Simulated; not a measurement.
# CH7AlOSi2: results and run times by method

CH7AlOSi2 (SMILES [OH][Al]1[CH2][SiH2][SiH2]1) has 12 atoms, and is taken here as neutral and with spin multiplicity 1. A geometry optimisation at the B3LYP-D4/6-31G level (71 basis functions) took 66 s, on 1 thread of an Arm Neoverse V2. Every run below took under five minutes.

Neighbour distances at the start include: Si–Si 2.19 Å, Al–Si 2.37 Å, Al–O 1.82 Å, Si–C 1.85 Å. Geometry optimisations, computed with an electronic-structure code.
- PBE-D4 (def2-SVP, 117 functions): 33 s on 4 threads of an Arm Neoverse V1; energy −938.08837 hartree, dipole 1.29 D
- B3LYP-D4 (6-31G, 71 functions): 66 s on 1 thread of an Arm Neoverse V2; energy −938.93127 hartree, dipole 1.65 D

No ratio is drawn from the two times, since the runs differ in hardware and settings.

The B3LYP-D4/6-31G run was launched with `dft run input.yaml --threads 1 --pin off --max-ram 2048MiB --backend cpu --events-out ev --progress --plain --runs-dir out`.

Each time is the wall time of a single run on a shared host, where other jobs can slow it. The program was a development build of December 2026, and later builds may differ in speed. Unless noted, its times include a search for a lower state from other starts. The results hold for the settings shown, and need not be converged.
